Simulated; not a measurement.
# AsS2 at 2 levels of theory: results, times and hardware

The system is a crystal of composition AsS2. A run at the r²SCAN level (3 atoms, 12×12×12 k mesh) took 12 s, on 1 thread of an Intel Xeon 6975P-C (Granite Rapids). Every run below took under a minute.

Cell: 3 atoms, space group R-3m, edges of 6.763 Å, angles of 29.8°, 22.52 Å³ per atom. Single points with forces and stress, computed with an electronic-structure code. Settings: a 12×12×12 k mesh; no spin polarisation. Hardware for each run: 1 thread of an Intel Xeon 6975P-C (Granite Rapids).

| Method | Basis | Gap (eV) | Pressure (GPa) | Largest force (eV/Å) | Wall time | Notes |
| --- | --- | --- | --- | --- | --- | --- |
| PBE | PAW, 420 eV | none | 0.0 | 0.002 | 31 s | also bands on a path, DOS, Bader charges, populations and fields on a grid |
| r²SCAN | PAW, 500 eV | none | −1.7 | 0.155 | 12 s |  |

No cost ratio is given, since the runs differ in settings.

The r²SCAN run was launched with `dft run input.yaml --threads 1 --pin off --max-ram 2560MiB --backend cpu --events-out ev --progress --plain --runs-dir out`.

Each time is the wall time of a single run on a shared host, where other jobs can slow it. The program was a development build of December 2026, and later builds may differ in speed. Results belong to these settings; their convergence is not shown here.
